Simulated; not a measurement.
# The cost of calculations on C3H13PSi2

C3H13PSi2 (SMILES C[Si](C)(C)P[SiH3]) has 19 atoms, and is taken here as neutral and with spin multiplicity 1. A run at the CCSD(T)/def2-SVP level (161 basis functions) needed 36 s, on 4 threads of an Arm Neoverse V1. Every run below took under a minute.

Neighbour distances include: Si–P 2.27 to 2.30 Å, Si–C 1.89 Å, P–H 1.44 Å, Si–H 1.50 to 1.51 Å. Single points, run with an electronic-structure code. Each one ran with 4 threads of an Arm Neoverse V1.

| Method | Basis | Energy (hartree) | Correlation energy (hartree) | Wall time | Notes |
| --- | --- | --- | --- | --- | --- |
| MP2 | def2-TZVPP (401 functions) | −1040.84966 | −0.95234 | 14 s | 18 frozen orbitals |
| CCSD(T) | def2-SVP (161 functions) | −1040.33257 | −0.88960 | 36 s | 18 frozen orbitals |

No cost ratio is given, since the runs differ in settings.

Another geometry was used too. Neighbour distances include: Si–P 2.22 to 2.26 Å, Si–C 1.91 Å, P–H 1.38 Å, Si–H 1.46 to 1.47 Å. Single point, run with an electronic-structure code. Settings: def2-SVP (161 functions); no search from other starts. r²SCAN-D4 took 2.7 s on 4 threads of an Arm Neoverse V1. Result: energy −1041.99331 hartree.

The CCSD(T)/def2-SVP run was launched with `dft run input.yaml --threads 4 --pin off --max-ram 7830MiB --events-out events.jsonl --progress --plain --runs-dir runs`.

Times are wall-clock times, each measured once on a host shared with other jobs, which makes it rough. The program was a development build of December 2026, and later builds may differ in speed. Unless noted, its times include a search for a lower state from other starts. The results hold for the settings shown, and need not be converged.
